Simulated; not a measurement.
# C2HFS: results and run times by method

C2HFS has 5 atoms, and is taken here with a charge of −1 and with spin multiplicity 2. A run at the B2PLYP/aug-cc-pVTZ level (211 basis functions) needed 8.5 s, on 2 threads of an AMD EPYC 7B13 (Zen 3).

Neighbour distances: C–S 1.55 Å, C–F 1.34 Å, C–C 1.31 Å, C–H 1.08 Å. Single point, run with an electronic-structure code. Settings: aug-cc-pVTZ (211 functions); unrestricted. B2PLYP (8 frozen orbitals) took 8.5 s on 2 threads of an AMD EPYC 7B13 (Zen 3). Result: energy −574.64871 hartree.

Another geometry was used too. Neighbour distances: C–S 1.49 Å, C–F 1.29 Å, C–C 1.26 Å, C–H 1.04 Å. The geometry need not be a minimum. Single point with forces, computed with an electronic-structure code. Settings: ANO-RCC-VTZP (138 functions); unrestricted. LDA took 2.6 s on 2 threads of an AMD EPYC 7B13 (Zen 3). Result: energy −573.36951 hartree.

The B2PLYP/aug-cc-pVTZ run was launched with `dft run in.yaml --threads 2 --pin off --events-out ev --progress --plain --max-ram 4352MiB`.

Each time is the wall time of a single run on a host shared with other jobs, which makes it rough. The program was a development build of December 2026, and later builds may differ in speed. Unless noted, its times include a search for a lower state from other starts. The results hold for the settings shown, and need not be converged.
